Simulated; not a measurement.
# How long does CCSD(T) take for Si4NH11?

Si4NH11 has 16 atoms, and is taken here as neutral and with spin multiplicity 1. A run at the CCSD(T)/def2-TZVPP level (353 basis functions) took 7.0 s, on one NVIDIA H100 GPU and 11 threads of an AMD EPYC 7R13 (Zen 3). Every run below took under a minute.

Neighbour distances: Si–Si 2.34 to 2.35 Å, Si–N 1.74 Å, Si–H 1.49 Å, N–H 1.01 Å. The geometry need not be a minimum. Single points, computed with an electronic-structure code. Each one ran with one NVIDIA H100 GPU and 11 threads of an AMD EPYC 7R13 (Zen 3).

| Method | Basis | Energy (hartree) | Correlation energy (hartree) | HOMO–LUMO gap (eV) | Wall time | Notes |
| --- | --- | --- | --- | --- | --- | --- |
| LDA | def2-TZVPP (353 functions) | −1214.23139 | – | – | 12 s |  |
| PBE-D4 | def2-TZVPP (353 functions) | −1218.74290 | – | – | 30 s |  |
| B97M-V | def2-TZVPP (353 functions) | −1219.11349 | – | – | 6.0 s |  |
| r²SCAN-D4 | def2-TZVPP (353 functions) | −1219.27696 | – | – | 12 s |  |
| B3LYP-D4 | def2-TZVPP (353 functions) | −1219.53469 | – | – | 2.2 s |  |
| PBE0-D4 | def2-TZVPP (353 functions) | −1218.86940 | – | 6.18 | 2.2 s |  |
| ωB97M-V | def2-TZVPP (353 functions) | −1219.27315 | – | – | 4.5 s |  |
| PBE-QIDH | def2-TZVPP (353 functions) | −1218.50573 | – | – | 4.9 s | 21 frozen orbitals |
| MP2 | def2-QZVPP (667 functions) | −1217.48284 | −0.77833 | – | 7.0 s | 21 frozen orbitals |
| RPA@PBE | def2-TZVPP (353 functions) | −1217.95848 | −1.37232 | – | 6.0 s | 21 frozen orbitals |
| CCSD(T) | def2-TZVPP (353 functions) | −1217.51100 | −0.84510 | – | 7.0 s | 21 frozen orbitals |

No ratio to PBE-D4/def2-TZVPP is drawn for the higher levels, because of different settings or a GPU on a shared host.

The CCSD(T)/def2-TZVPP run was launched with `dft run in.yaml --threads 11 --pin off --events-out ev --progress --plain --max-ram 174080MiB --backend cuda --devices 0, --max-vram 75GiB`.

Each time is the wall time of a single run on a host shared with other jobs, which makes it rough. The program was a development build of December 2026, and later builds may differ in speed. Unless noted, its times include a search for a lower state from other starts. The results hold for the settings shown, and need not be converged.
